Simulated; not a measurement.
# Be3Ru: results and run times by method

The system is a crystal of composition Be3Ru. A run at the r²SCAN level (4 atoms, 14×14×14 k mesh) finished in 47 s, on 1 thread of an Intel Xeon Platinum 8488C (Sapphire Rapids). Every run below took under a minute.

Cell: 4 atoms, space group Pm-3m, edges of 3.366 Å, angles of 90°, 9.54 Å³ per atom. Single points with forces, stress, bands on a path, DOS, Bader charges and populations, computed with an electronic-structure code. Settings: a 14×14×14 k mesh; no spin polarisation. Each run used 1 thread of an Intel Xeon Platinum 8488C (Sapphire Rapids).

| Method | Basis | Gap (eV) | Pressure (GPa) | Wall time | Notes |
| --- | --- | --- | --- | --- | --- |
| LDA | PAW, 420 eV | none | −8.3 | 35 s | also fields on a grid |
| PBE | PAW, 420 eV | none | 0.0 | 35 s | also fields on a grid |
| r²SCAN | PAW, 500 eV | none | −1.8 | 47 s |  |

No ratio to PBE is drawn for r²SCAN, since the runs differ in settings.

The r²SCAN run was launched with `dft run input.yaml --threads 1 --pin off --max-ram 2560MiB --backend cpu --events-out ev --progress --plain --runs-dir out`.

Times are wall-clock times, each measured once on a shared host, where other jobs can slow it. The program was a development build of December 2026, and later builds may differ in speed. Results belong to these settings; their convergence is not shown here.
